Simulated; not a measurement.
What PBEsol and HSE06 cost for Cd15Si16SbP32

The system is a supercell of composition Cd15Si16SbP32 with a charge of +1 per cell. A run at the HSE06 level (64 atoms, 1×1×1 shifted k mesh) finished in 20 s, on one NVIDIA GB200 GPU and 8 threads of an Arm Neoverse V2. Every run below took under a minute.

Cell: 64 atoms, edges of 11.289, 11.289 and 10.501 Å, angles of 90°, 20.91 Å³ per atom. Single point with forces, populations and analysis of states, computed with an electronic-structure code. Settings: plane waves to 420 eV with PAW; a 1×1×1 shifted k mesh; no spin polarisation; symmetry off. HSE06 took 20 s on one NVIDIA GB200 GPU and 8 threads of an Arm Neoverse V2. Result: gap 1.60 eV, largest force 0.267 eV/Å.

Starting cell: 64 atoms, edges of 11.289, 11.289 and 10.501 Å, angles of 90°, 20.91 Å³ per atom. Its atoms' positions may differ from those above. Relaxation of the atoms, computed with an electronic-structure code. Further output: populations. Settings: plane waves to 420 eV with PAW; a 1×1×1 shifted k mesh; no spin polarisation; symmetry off. PBEsol took 4.7 s on one NVIDIA GB200 GPU and 8 threads of an Arm Neoverse V2. Result: gap 1.11 eV.

The HSE06 run was launched with:
    dft run in.yaml --threads 8 --pin off --max-ram 118750MiB --runs-dir r --events-out ev --progress --plain --backend cuda --devices 0, --max-vram 170GiB

Times are wall-clock times, each measured once on a shared host, where other jobs can slow it. Other jobs may have used the GPU too. The program was a development build of December 2026, and later builds may differ in speed. Gaps lie between the cell's highest filled and lowest empty level on the k mesh. The results hold for the settings shown, and need not be converged.
